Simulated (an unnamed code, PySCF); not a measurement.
# CH5N: results and run times by method

CH5N (SMILES [CH2-][NH3+]) has 7 atoms, and is taken here as neutral and with spin multiplicity 1.

Neighbour distances: C–N 1.52 Å, N–H 1.02 to 1.04 Å, C–H 1.10 Å. Single points, run with PySCF 2.14.0 (with in-house routines). Settings: ma-def2-TZVP (100 functions).

| Method | Energy (hartree) | Correlation energy (hartree) | HOMO–LUMO gap (eV) | Dipole (D) | Wall time | Hardware | Notes |
| --- | --- | --- | --- | --- | --- | --- | --- |
| BP86-D3(BJ) | −95.80036 | – | 1.89 | 5.33 | 4.0 s | 1 thread, Arm Neoverse N1 | density fitting |
| PBE-D3(BJ) | −95.66798 | – | 1.65 | 5.30 | 3.9 s | 1 thread, Arm Neoverse N1 | density fitting |
| r²SCAN-D3(BJ) | −95.73046 | – | 2.50 | 5.46 | 7.5 s | 1 thread, Arm Neoverse N1 | density fitting |
| HF | −95.14548 | – | 7.96 | 5.77 | 0.26 s | 1 thread, Arm Neoverse V2 | density fitting |
| B3LYP-D3(BJ) | −95.80343 | – | 2.97 | 5.45 | 2.0 s | 1 thread, Arm Neoverse N1 | density fitting |
| HSE06 | −95.68236 | – | 2.73 | 5.51 | 3.8 s | 1 thread, Arm Neoverse N1 | density fitting |
| PBE0-D3(BJ) | −95.67654 | – | 3.45 | 5.52 | 1.9 s | 1 thread, Arm Neoverse N1 | density fitting |
| MP2 | −95.53899 | −0.39350 | – | – | 1.1 s | 1 thread, Arm Neoverse V2 | 2 frozen orbitals |
| CCSD(T) | −95.57996 | −0.43447 | – | – | 20 s | 1 thread, Arm Neoverse V2 | 2 frozen orbitals |

On like hardware and at like settings, HSE06 took about as long as PBE-D3(BJ). No ratio to PBE-D3(BJ) is drawn for the other higher levels, because of different hardware or settings or a very short run. MP2 gives 91 % of the correlation energy of CCSD(T).

Another geometry was used too. Neighbour distances: C–N 1.53 Å, N–H 1.02 to 1.03 Å, C–H 1.10 Å. Single points, run with the unnamed code. Settings: def2-TZVPP (132 functions). Hardware for each run: 2 threads of an Arm Neoverse V1.

| Method | Energy (hartree) | Correlation energy (hartree) | Notes |
| --- | --- | --- | --- |
| PBE-D4 | −95.66865 | – |  |
| r²SCAN-D4 | −95.73302 | – |  |
| ωB97M-V | −95.73843 | – |  |
| CCSD(T) | −95.59597 | −0.44648 | 2 frozen orbitals |

The CCSD(T)/def2-TZVPP run was launched with `dft run in.yaml --threads 2 --pin off --events-out ev --progress --plain --max-ram 4352MiB`.

Each time is the wall time of a single run on a shared host, where other jobs can slow it. Results belong to these settings; their convergence is not shown here.
